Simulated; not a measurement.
Timings for CH11NO2Si3: HF and r²SCAN

CH11NO2Si3 (SMILES C[SiH](O)O[SiH2]N[SiH3]) has 18 atoms, and is taken here as neutral and with spin multiplicity 1. A run at the r²SCAN-D4/def2-SVP level (165 basis functions) took 0.84 s, on 4 threads of an AMD EPYC 9R45 (Zen 5).

Neighbour distances include: Si–O 1.61 to 1.63 Å, Si–N 1.73 to 1.74 Å, Si–C 1.90 Å, Si–H 1.45 to 1.48 Å. Single points, computed with an electronic-structure code. Each run used 4 threads of an AMD EPYC 9R45 (Zen 5).

Method     Basis                     Energy (hartree)  Wall time  Notes
r²SCAN-D4  def2-SVP (165 functions)  −1117.91216       0.84 s     no search from other starts
HF         STO-3G (58 functions)     −1102.16836       0.14 s

No cost ratio is given, since the runs differ in settings.

The r²SCAN-D4/def2-SVP run was launched with:
    dft run input.yaml --threads 4 --pin off --max-ram 7830MiB --events-out events.jsonl --progress --plain --runs-dir runs

Times are wall-clock times, each measured once on a host shared with other jobs, which makes it rough. The times of the program are those of a development build of December 2026. Unless noted, its times include a search for a lower state from other starts. Results belong to these settings; their convergence is not shown here.
